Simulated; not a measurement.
# What r²SCAN and CCSD(T) cost for C4H2F3N

C4H2F3N (SMILES N#CC=CC(F)(F)F) has 10 atoms, and is taken here as neutral and with spin multiplicity 1. A run at the CCSD(T)/def2-SVP level (122 basis functions) needed 26 s, on 2 threads of an Intel Xeon at 2.7 GHz. Every run below took under a minute.

Neighbour distances: C–F 1.33 Å, C–N 1.16 Å, C–C 1.34 to 1.50 Å, C–H 1.09 Å. Single points, computed with an electronic-structure code. Hardware for each run: 2 threads of an Intel Xeon at 2.7 GHz.

| Method | Basis | Energy (hartree) | Correlation energy (hartree) | HOMO–LUMO gap (eV) | Dipole (D) | Wall time | Notes |
| --- | --- | --- | --- | --- | --- | --- | --- |
| PBE0 | def2-SVPD (185 functions) | −506.99560 | – | 6.58 | 1.61 | 6.0 s | also forces |
| MP2 | def2-TZVPP (276 functions) | −507.13468 | −1.54069 | – | – | 12 s | 8 frozen orbitals |
| CCSD(T) | def2-SVP (122 functions) | −506.25948 | −1.27699 | – | – | 26 s | 8 frozen orbitals |

No ratio to PBE0/def2-SVPD is drawn for MP2/def2-TZVPP or CCSD(T)/def2-SVP, since the runs differ in settings.

Another geometry was used too. Neighbour distances: C–F 1.34 Å, C–N 1.14 Å, C–C 1.33 to 1.50 Å, C–H 1.08 Å. Single point, run with an electronic-structure code. Settings: def2-SVP (122 functions); no search from other starts. r²SCAN-D4 took 1.6 s on 2 threads of an Intel Xeon at 2.7 GHz. Result: energy −507.24596 hartree.

The CCSD(T)/def2-SVP run was launched with `dft run input.yaml --threads 2 --pin off --max-ram 4350MiB --events-out events.jsonl --progress --plain --runs-dir runs`.

Each time is the wall time of a single run on a shared host, where other jobs can slow it. The times of the program are those of a development build of December 2026. Unless noted, its times include a search for a lower state from other starts. The results hold for the settings shown, and need not be converged.
